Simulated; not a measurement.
# What r²SCAN and PBE0 cost for BSiNH3BrCl

BSiNH3BrCl (SMILES ClB[NH+]=[SiH]Br) has 8 atoms, and is taken here with a charge of +1 and with spin multiplicity 3, which need not be its ground state. A run at the PBE0/def2-TZVPD level (247 basis functions) took 68 s, on 2 threads of an Intel Xeon 6975P-C (Granite Rapids). Every run below took under five minutes.

Neighbour distances include: Si–Br 2.12 Å, B–Cl 1.72 Å, Si–N 1.67 Å, B–N 1.47 Å. Single point, computed with an electronic-structure code. Settings: def2-TZVPD (247 functions); unrestricted. PBE0 took 68 s on 2 threads of an Intel Xeon 6975P-C (Granite Rapids). Result: energy −3404.32049 hartree.

Another geometry was used too. Neighbour distances include: Si–Br 2.15 Å, B–Cl 1.66 Å, Si–N 1.68 Å, B–N 1.47 Å. Single point, run with an electronic-structure code. Settings: def2-SVP (111 functions); unrestricted; no search from other starts. r²SCAN-D4 took 2.4 s on 2 threads of an Intel Xeon 6975P-C (Granite Rapids). Result: energy −3404.22767 hartree.

The PBE0/def2-TZVPD run was launched with `dft run input.yaml --threads 2 --pin off --max-ram 4350MiB --events-out events.jsonl --progress --plain --runs-dir runs`.

Each time is the wall time of a single run on a host shared with other jobs, which makes it rough. The program was a development build of December 2026, and later builds may differ in speed. Unless noted, its times include a search for a lower state from other starts. Results belong to these settings; their convergence is not shown here.
